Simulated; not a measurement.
# The cost of calculations on C2H8NaOSi

C2H8NaOSi has 13 atoms, and is taken here with a charge of +1 and with spin multiplicity 1. A run at the r²SCAN-D4/def2-SVP level (115 basis functions) took 3.3 s, on 2 threads of an Arm Neoverse V1.

Neighbour distances include: Si–C 1.94 Å, Na–O 1.99 Å, Na–C 2.69 Å, C–O 1.45 Å. Single points, run with an electronic-structure code. Each one ran with 2 threads of an Arm Neoverse V1.
- r²SCAN-D4 (def2-SVP, 115 functions; no search from other starts): 3.3 s; energy −607.43163 hartree
- HF (STO-3G, 41 functions): 0.20 s; energy −598.75327 hartree

No cost ratio is given, since the runs differ in settings.

The r²SCAN-D4/def2-SVP run was launched with `dft run input.yaml --threads 2 --pin off --max-ram 4350MiB --events-out events.jsonl --progress --plain --runs-dir runs`.

Each time is the wall time of a single run on a shared host, where other jobs can slow it. The times of the program are those of a development build of December 2026. Unless noted, its times include a search for a lower state from other starts. The results hold for the settings shown, and need not be converged.
